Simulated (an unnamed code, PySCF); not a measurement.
The cost of calculations on C4H12Si2

C4H12Si2 (SMILES CC1C[SiH2][SiH2]C1) has 18 atoms, and is taken here as neutral and with spin multiplicity 1. A run at the CCSD(T)/def2-SVP level (152 basis functions) finished in 29 s in the unnamed code, on 4 threads of an Arm Neoverse V1.

Neighbour distances include: Si–Si 2.35 Å, Si–C 1.92 Å, C–C 1.53 to 1.55 Å, Si–H 1.51 Å. Single points, run with the unnamed code. Each run used 4 threads of an Arm Neoverse V1.

Method   Basis                       Energy (hartree)  Correlation energy (hartree)  Wall time  Notes
MP2      def2-TZVPP (376 functions)  −737.34651        −0.94962                      12 s       14 frozen orbitals
CCSD(T)  def2-SVP (152 functions)    −736.91594        −0.88950                      29 s       14 frozen orbitals

No cost ratio is given, since the runs differ in settings.

Another geometry was used too. Neighbour distances include: Si–Si 2.31 Å, Si–C 1.91 Å, C–C 1.53 Å, Si–H 1.47 Å. TDDFT calculation with polarisability, run with PySCF 2.14.0 (with in-house routines). Settings: def2-SVPD (224 functions); density fitting; PBE0 (6 singlets and 2 triplets). Result: lowest singlet excitation 6.52 eV, HOMO–LUMO gap 7.71 eV.

Another geometry was used too. Neighbour distances include: Si–Si 2.31 Å, Si–C 1.92 Å, C–C 1.53 Å, Si–H 1.47 Å. Single point, computed with the unnamed code. Settings: def2-SVP (152 functions); no search from other starts. r²SCAN-D4 took 2.5 s on 4 threads of an Arm Neoverse V1. Result: energy −738.18629 hartree.

The CCSD(T)/def2-SVP run was launched with:
    dft run input.yaml --threads 4 --pin off --max-ram 7830MiB --events-out events.jsonl --progress --plain --runs-dir runs

Each time is the wall time of a single run on a shared host, where other jobs can slow it. The unnamed code was a development build of December 2026, and later builds may differ in speed. Unless noted, its times include a search for a lower state from other starts. Results belong to these settings; their convergence is not shown here.
